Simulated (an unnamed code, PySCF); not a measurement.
# The cost of calculations on CH8BN

CH8BN (SMILES C[BH2-][NH3+]) has 11 atoms, and is taken here as neutral and with spin multiplicity 1. A run at the CCSD(T)/def2-TZVP level (141 basis functions) needed 11 s in the unnamed code, on 1 thread of an Intel Xeon 6975P-C (Granite Rapids).

Neighbour distances include: B–N 1.65 Å, B–C 1.61 Å, N–H 1.02 Å, C–H 1.10 to 1.11 Å. NMR calculations, computed with PySCF 2.14.0 (with in-house routines). Settings: pcSseg-2 (220 functions); density fitting.

| Method | Mean C shielding (ppm) | Mean H shielding (ppm) | HOMO–LUMO gap (eV) |
| --- | --- | --- | --- |
| KT3 | 174.9 | 29.78 | 4.88 |
| PBE | 174.1 | 29.63 | 4.95 |
| B3LYP | 173.6 | 29.86 | 6.53 |
| PBE0 | 179.3 | 29.74 | 7.04 |

Another geometry was used too. Neighbour distances include: B–N 1.66 Å, B–C 1.61 Å, N–H 1.02 Å, C–H 1.10 to 1.11 Å. Single points, run with the unnamed code. Each run used 1 thread of an Intel Xeon 6975P-C (Granite Rapids).

| Method | Basis | Energy (hartree) | Correlation energy (hartree) | HOMO–LUMO gap (eV) | Dipole (D) | Wall time | Notes |
| --- | --- | --- | --- | --- | --- | --- | --- |
| PBE0 | def2-TZVPD (183 functions) | −122.42463 | – | 6.91 | 5.01 | 3.9 s | also forces |
| CCSD(T) | def2-TZVP (141 functions) | −122.29202 | −0.58372 | – | – | 11 s | 3 frozen orbitals |

No ratio is drawn from the two times, since the runs differ in settings.

Another geometry was used too. Neighbour distances include: B–N 1.66 Å, B–C 1.62 Å, N–H 1.01 Å, C–H 1.09 Å. Single point, run with the unnamed code. Settings: def2-SVP (82 functions); no search from other starts. r²SCAN-D4 took 0.93 s on 1 thread of an Intel Xeon 6975P-C (Granite Rapids). Result: energy −122.35921 hartree.

The CCSD(T)/def2-TZVP run was launched with `dft run input.yaml --threads 1 --pin off --max-ram 2610MiB --events-out events.jsonl --progress --plain --runs-dir runs`.

Each time is the wall time of a single run on a host shared with other jobs, which makes it rough. The times of the unnamed code are those of a development build of December 2026. Unless noted, its times include a search for a lower state from other starts. Results belong to these settings; their convergence is not shown here.
